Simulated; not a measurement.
# How long does r²SCAN take for Zr6Ga2O15?

The system is a periodic cell of composition Zr6Ga2O15. A relaxation of cell and atoms at the r²SCAN level (23 atoms, 2×4×4 k mesh) took 6.4 min, on 8 threads of an Intel Xeon Platinum 8259CL (Cascade Lake). Every run below took under ten minutes.

Starting cell: 23 atoms, space group P1, edges of 10.502, 5.035 and 5.063 Å, angles of 90°, 11.64 Å³ per atom. Relaxations of cell and atoms, run with an electronic-structure code. Settings: a 2×4×4 k mesh; no spin polarisation.

| Method | Basis | Relaxed volume (Å³/atom) | Gap (eV) | Wall time | Hardware |
| --- | --- | --- | --- | --- | --- |
| PBE | PAW (an earlier set), 420 eV | 12.04 | 3.58 | 3.5 min | 8 threads, Intel Xeon Platinum 8375C (Ice Lake) |
| PBEsol | PAW (an earlier set), 420 eV | 11.57 | 3.55 | 3.5 min | 8 threads, Intel Xeon Platinum 8375C (Ice Lake) |
| r²SCAN | PAW (an earlier set), 500 eV | 11.75 | 4.07 | 6.4 min | 8 threads, Intel Xeon Platinum 8259CL (Cascade Lake) |

No ratio to PBE is drawn for r²SCAN, since the runs differ in hardware and settings.

The r²SCAN run was launched with `dft run input.yaml --threads 8 --pin off --max-ram 24576MiB --backend cpu --events-out ev --progress --plain --runs-dir out`.

Times are wall-clock times, each measured once on a shared host, where other jobs can slow it. The program was a development build of December 2026, and later builds may differ in speed. Gaps are read on the k mesh, which can miss the band edges. Results belong to these settings; their convergence is not shown here.
